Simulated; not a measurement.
The cost of calculations on CH4AlBO

CH4AlBO (SMILES B1[CH]2[AlH2-][O+]12) has 8 atoms, and is taken here as neutral and with spin multiplicity 1. A run at the r²SCAN-D4/def2-SVP level (80 basis functions) needed 1.9 s, on 1 thread of an AMD EPYC 7R43 (Zen 3). Every run below took under ten seconds.

Neighbour distances include: Al–O 1.84 Å, Al–C 2.00 Å, C–O 1.64 Å, B–O 1.34 Å. Single points, computed with an electronic-structure code. Each one ran with 1 thread of an AMD EPYC 7R43 (Zen 3).

Method     Basis                    Energy (hartree)  Wall time  Notes
r²SCAN-D4  def2-SVP (80 functions)  −382.68220        1.9 s      no search from other starts
HF         STO-3G (28 functions)    −376.93685        0.22 s

No cost ratio is given, since the runs differ in settings.

The r²SCAN-D4/def2-SVP run was launched with:
    dft run input.yaml --threads 1 --pin off --max-ram 2610MiB --events-out events.jsonl --progress --plain --runs-dir runs

Each time is the wall time of a single run on a shared host, where other jobs can slow it. The times of the program are those of a development build of December 2026. Unless noted, its times include a search for a lower state from other starts. The results hold for the settings shown, and need not be converged.
